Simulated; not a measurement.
# The cost of calculations on AlPF6

AlPF6 (SMILES [F][Al-]([F])([F])[P+](F)(F)F) has 8 atoms, and is taken here as neutral and with spin multiplicity 3, which need not be its ground state. A run at the CCSD(T)/def2-SVP level (120 basis functions) took 1.9 min, on 2 threads of an Arm Neoverse V2. Every run below took under five minutes.

Neighbour distances: Al–P 2.62 Å, P–F 1.59 to 1.62 Å, Al–F 1.65 to 1.78 Å. Single points, computed with an electronic-structure code. Settings: unrestricted. Each run used 2 threads of an Arm Neoverse V2.

| Method | Basis | Energy (hartree) | Correlation energy (hartree) | Wall time | Notes |
| --- | --- | --- | --- | --- | --- |
| MP2 | def2-TZVPP (270 functions) | −1181.47353 | −1.71663 | 15 s | 16 frozen orbitals |
| CCSD(T) | def2-SVP (120 functions) | −1180.06541 | −1.32074 | 1.9 min | 16 frozen orbitals |

No cost ratio is given, since the runs differ in settings.

Another geometry was used too. Neighbour distances: Al–P 2.51 Å, P–F 1.57 Å, Al–F 1.66 Å. Single point, run with an electronic-structure code. Settings: def2-SVPD (186 functions); unrestricted. PBE0 took 68 s on 2 threads of an Arm Neoverse V2. Result: energy −1181.50834 hartree.

The CCSD(T)/def2-SVP run was launched with `dft run input.yaml --threads 2 --pin off --max-ram 5220MiB --events-out events.jsonl --progress --plain --runs-dir runs`.

Times are wall-clock times, each measured once on a shared host, where other jobs can slow it. The times of the program are those of a development build of December 2026. Unless noted, its times include a search for a lower state from other starts. The results hold for the settings shown, and need not be converged.
